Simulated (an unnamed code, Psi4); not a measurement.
# How long does CCSD(T) take for InHBr2?

InHBr2 (SMILES [Br][InH][Br]) has 4 atoms, and is taken here as neutral and with spin multiplicity 1. A run at the CCSD(T)/def2-TZVPP level (160 basis functions) finished in 49 s in the unnamed code, on 4 threads of an Arm Neoverse V2.

Neighbour distances: In–Br 2.45 Å, In–H 1.70 Å. Single points, run with the unnamed code. Settings: core potential. Hardware for each run: 4 threads of an Arm Neoverse V2.

| Method | Basis | Energy (hartree) | Correlation energy (hartree) | HOMO–LUMO gap (eV) | Dipole (D) | Wall time | Notes |
| --- | --- | --- | --- | --- | --- | --- | --- |
| BLYP-D4 | def2-TZVPP (160 functions) | −5339.16215 | – | 4.18 | – | 1.8 s |  |
| revPBE-D4 | def2-TZVPP (160 functions) | −5338.76445 | – | 4.37 | – | 1.4 s |  |
| B97M-V | def2-TZVPP (160 functions) | −5338.23075 | – | 4.78 | – | 6.0 s |  |
| r²SCAN-D4 | def2-TZVPP (160 functions) | −5339.19560 | – | 4.88 | 2.17 | 3.7 s | also forces |
| BHLYP-D4 | def2-TZVPP (160 functions) | −5339.06549 | – | 8.07 | – | 2.8 s |  |
| HSE06-D4 | def2-TZVPP (160 functions) | −5338.56806 | – | 5.58 | – | 2.7 s |  |
| PBE0-D4 | def2-TZVPP (160 functions) | −5338.56047 | – | 6.33 | – | 2.4 s |  |
| PBE-QIDH | def2-TZVPP (160 functions) | −5337.73564 | – | – | – | 4.0 s | 22 frozen orbitals |
| MP2 | def2-QZVPP (290 functions) | −5336.49276 | −1.64864 | – | – | 9.0 s | 22 frozen orbitals |
| RPA@PBE | def2-TZVPP (160 functions) | −5335.89352 | −1.20413 | – | – | 3.4 s | 22 frozen orbitals |
| CCSD(T) | def2-TZVPP (160 functions) | −5335.60194 | −0.85782 | – | – | 49 s | 22 frozen orbitals |

With matching settings and hardware, PBE-QIDH/def2-TZVPP took about 2.3 times as long as BLYP-D4/def2-TZVPP, RPA@PBE/def2-TZVPP about 1.9 times and CCSD(T)/def2-TZVPP about 28 times. No ratio to BLYP-D4/def2-TZVPP is drawn for r²SCAN-D4/def2-TZVPP or MP2/def2-QZVPP, since the runs differ in settings.

Neighbour distances: In–Br 2.45 Å, In–H 1.70 Å. Single points, run with Psi4 1.11. Settings: density fitting; core potential. Each one ran with 2 threads of an Intel Xeon at 2.5 GHz (Skylake/Cascade Lake).

| Method | Basis | Energy (hartree) | Correlation energy (hartree) | HOMO–LUMO gap (eV) | Dipole (D) | Notes |
| --- | --- | --- | --- | --- | --- | --- |
| PBE-D4 | def2-TZVPP (160 functions) | −5338.38035 | – | 4.33 | 2.05 |  |
| r²SCAN-D4 | def2-TZVPP (160 functions) | −5339.19609 | – | 4.88 | 2.20 |  |
| ωB97M-V | def2-TZVPP (160 functions) | −5338.81129 | – | 10.10 | 2.26 |  |
| MP2 | def2-QZVPP (290 functions) | −5336.49228 | −1.64837 | – | – | 22 frozen orbitals; density fitting for correlation |
| CCSD(T) | def2-TZVPP (160 functions) | −5335.60252 | −0.85859 | – | – | 22 frozen orbitals; density fitting for correlation |

No ratio to PBE-D4/def2-TZVPP is drawn for the higher levels, since the runs differ in settings.

Neighbour distances at the start: In–Br 2.50 Å, In–H 1.72 Å. Geometry optimisations, computed with the unnamed code. Settings: def2-TZVP (152 functions); core potential.

| Method | Energy (hartree) | Dipole (D) | Wall time | Hardware |
| --- | --- | --- | --- | --- |
| r²SCAN-D4 | −5339.19535 | 2.20 | 49 s | 1 thread, Arm Neoverse V2 |
| PBE0-D4 | −5338.56030 | 2.18 | 13 s | 4 threads, Arm Neoverse V2 |

No cost ratio is given, since the runs differ in hardware and settings.

The CCSD(T)/def2-TZVPP (unnamed code) run was launched with `dft run in.yaml --threads 4 --pin off --events-out ev --progress --plain --max-ram 10444MiB`.

Times are wall-clock times, each measured once on a host shared with other jobs, which makes it rough. The unnamed code was a development build of December 2026, and later builds may differ in speed. Unless noted, its times include a search for a lower state from other starts. The results hold for the settings shown, and need not be converged.
